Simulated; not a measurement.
# Timings for C2H5NSi: PBE, CCSD(T) and more

C2H5NSi has 9 atoms, and is taken here as neutral and with spin multiplicity 1. A run at the CCSD(T)/def2-TZVPP level (205 basis functions) took 70 s, on 2 threads of an Arm Neoverse V2.

Neighbour distances include: Si–C 1.83 Å, C–N 1.48 Å, C–C 1.51 Å, Si–H 1.48 Å. Single points, run with an electronic-structure code. Settings: def2-TZVPP (205 functions). Each one ran with 2 threads of an Arm Neoverse V2.

| Method | Energy (hartree) | Correlation energy (hartree) | HOMO–LUMO gap (eV) | Wall time | Notes |
| --- | --- | --- | --- | --- | --- |
| PBE-D4 | −423.10062 | – | – | 2.4 s |  |
| r²SCAN-D4 | −423.30837 | – | – | 5.5 s |  |
| B3LYP-D4 | −423.44213 | – | – | 2.7 s |  |
| PBE0-D4 | −423.13762 | – | 6.19 | 3.2 s |  |
| ωB97M-V | −423.33336 | – | – | 9.0 s |  |
| CCSD(T) | −422.68287 | −0.71776 | – | 70 s | 8 frozen orbitals |

On like hardware and at like settings, r²SCAN-D4 took about 2.3 times as long as PBE-D4, ωB97M-V about 3.8 times and CCSD(T) about 29 times.

The CCSD(T) run was launched with `dft run in.yaml --threads 2 --pin off --events-out ev --progress --plain --max-ram 4352MiB`.

Each time is the wall time of a single run on a host shared with other jobs, which makes it rough. The times of the program are those of a development build of December 2026. Unless noted, its times include a search for a lower state from other starts. Results belong to these settings; their convergence is not shown here.
